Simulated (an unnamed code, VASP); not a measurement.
# Timings for CdSi15C16: PBE, HSE06 and more

The system is a supercell of composition CdSi15C16 with a charge of −2 per cell. A run at the HSE06 level (32 atoms, 1×1×1 shifted k mesh) needed 3.2 min in VASP, with 1 MPI rank on an Intel Xeon (Emerald Rapids).

Cell: 32 atoms, edges of 7.586 Å, angles of 109.5°, 10.50 Å³ per atom. Single points with forces, run with the unnamed code. Settings: a 1×1×1 shifted k mesh; no spin polarisation. Each run used one NVIDIA H100 GPU and 2 threads of an AMD EPYC 7R13 (Zen 3).

| Method | Basis | Gap (eV) | Largest force (eV/Å) |
| --- | --- | --- | --- |
| LDA | PAW (an earlier set), 420 eV | 2.91 | 0.163 |
| PBE | PAW (an earlier set), 550 eV | 2.96 | 0.016 |
| r²SCAN | PAW (an earlier set), 500 eV | 3.35 | 0.117 |

No ratio to PBE is drawn for r²SCAN, since the runs differ in settings.

The cell is the same as above. Single points with forces and stress, run with VASP 6.6.1. Settings: plane waves to 520 eV with PAW (C, Cd, Si); a 1×1×1 shifted k mesh; no spin polarisation; symmetry off. Each one ran with 1 MPI rank on an Intel Xeon (Emerald Rapids).

| Method | Largest force (eV/Å) | Wall time | Notes |
| --- | --- | --- | --- |
| PBE | 0.085 | 48 s |  |
| HSE06 | 0.113 | 3.2 min | PRECFOCK = Fast |

No ratio is drawn from the two times, since the runs differ in settings. The time of HSE06 includes a first step with PBE, which took 48 s.

Each step of the HSE06 run was launched with `mpirun -np 1 vasp_std > vasp.out`.

Times are wall-clock times, each measured once on a host shared with other jobs, which makes it rough. The unnamed code was a development build of December 2026. Gaps lie between the cell's highest filled and lowest empty level on the k mesh. The 1×1×1 mesh is coarse, and a denser one would cost more. The results hold for the settings shown, and need not be converged.
